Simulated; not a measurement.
# The cost of calculations on SrTa2O6

The system is a periodic cell of composition SrTa2O6. A run at the r²SCAN level (36 atoms, 2×3×4 k mesh) took 69 s, on 1 thread of an AMD EPYC 9R45 (Zen 5). Every run below took under five minutes.

Starting cell: 36 atoms, space group Pnma, edges of 11.066, 7.642 and 5.635 Å, angles of 90°, 13.24 Å³ per atom. Relaxation of cell and atoms, run with an electronic-structure code. Settings: plane waves to 420 eV with PAW; a 2×2×4 k mesh; no spin polarisation. PBE took 4.2 min on 4 threads of an Arm Neoverse V1. Result: relaxed volume 13.51 Å³/atom, gap 3.39 eV.

Another cell: 36 atoms, space group Pnma, edges of 11.013, 7.632 and 5.621 Å, angles of 90°, 13.12 Å³ per atom. Single point with forces, stress, populations, fields on a grid and field gradients, run with an electronic-structure code. Settings: plane waves to 500 eV with PAW; a 2×3×4 k mesh; no spin polarisation. r²SCAN took 69 s on 1 thread of an AMD EPYC 9R45 (Zen 5). Result: gap 3.86 eV, pressure −0.9 GPa, largest force 0.340 eV/Å.

The r²SCAN run was launched with `dft run input.yaml --threads 1 --pin off --max-ram 3072MiB --backend cpu --events-out ev --progress --plain --runs-dir out`.

Each time is the wall time of a single run on a host shared with other jobs, which makes it rough. The program was a development build of December 2026, and later builds may differ in speed. Gaps are read on the k mesh, which can miss the band edges. The results hold for the settings shown, and need not be converged.
